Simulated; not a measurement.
# The cost of calculations on YbPdCu4

The system is a periodic cell of composition YbPdCu4. A run at the r²SCAN level (24 atoms, 3×3×3 k mesh) needed 23 s, on 8 threads of an Arm Neoverse V2. Every run below took under a minute.

Cell: 24 atoms, space group F-43m, edges of 7.082 Å, angles of 90°, 14.80 Å³ per atom. Single point with forces, stress and fields on a grid, run with an electronic-structure code. Settings: plane waves to 420 eV with PAW; a 3×3×3 k mesh; no spin polarisation. PBE took 15 s on 8 threads of an Arm Neoverse V1. Result: no gap, pressure −0.2 GPa.

Another cell: 24 atoms, space group F-43m, edges of 6.989 Å, angles of 90°, 14.23 Å³ per atom. Single point with forces and stress, computed with an electronic-structure code. Settings: plane waves to 500 eV with PAW; a 3×3×3 k mesh; no spin polarisation. r²SCAN took 23 s on 8 threads of an Arm Neoverse V2. Result: no gap, pressure −0.1 GPa, largest force 0.005 eV/Å.

The r²SCAN run was launched with `dft run input.yaml --threads 8 --pin off --max-ram 14336MiB --backend cpu --events-out ev --progress --plain --runs-dir out`.

Times are wall-clock times, each measured once on a host shared with other jobs, which makes it rough. The program was a development build of December 2026, and later builds may differ in speed. Results belong to these settings; their convergence is not shown here.
